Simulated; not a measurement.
# The cost of calculations on Ca2HgTl

The system is a crystal of composition Ca2HgTl. A relaxation of cell and atoms at the r²SCAN level (4 atoms, 10×10×10 k mesh) needed 54 s, on 1 thread of an Arm Neoverse V2.

Starting cell: 4 atoms, space group Fm-3m, edges of 5.387 Å, angles of 60°, 27.64 Å³ per atom. Relaxations of cell and atoms, computed with an electronic-structure code. Settings: a 10×10×10 k mesh; no spin polarisation. Hardware for each run: 1 thread of an Arm Neoverse V2.

| Method | Basis | Relaxed volume (Å³/atom) | Gap (eV) | Wall time |
| --- | --- | --- | --- | --- |
| PBE-D3(BJ) | PAW, 420 eV | 26.96 | none | 22 s |
| r²SCAN | PAW, 500 eV | 27.54 | none | 54 s |

No cost ratio is given, since the runs differ in settings.

The r²SCAN run was launched with `dft run input.yaml --threads 1 --pin off --max-ram 2560MiB --backend cpu --events-out ev --progress --plain --runs-dir out`.

Times are wall-clock times, each measured once on a host shared with other jobs, which makes it rough. The program was a development build of December 2026, and later builds may differ in speed. Results belong to these settings; their convergence is not shown here.
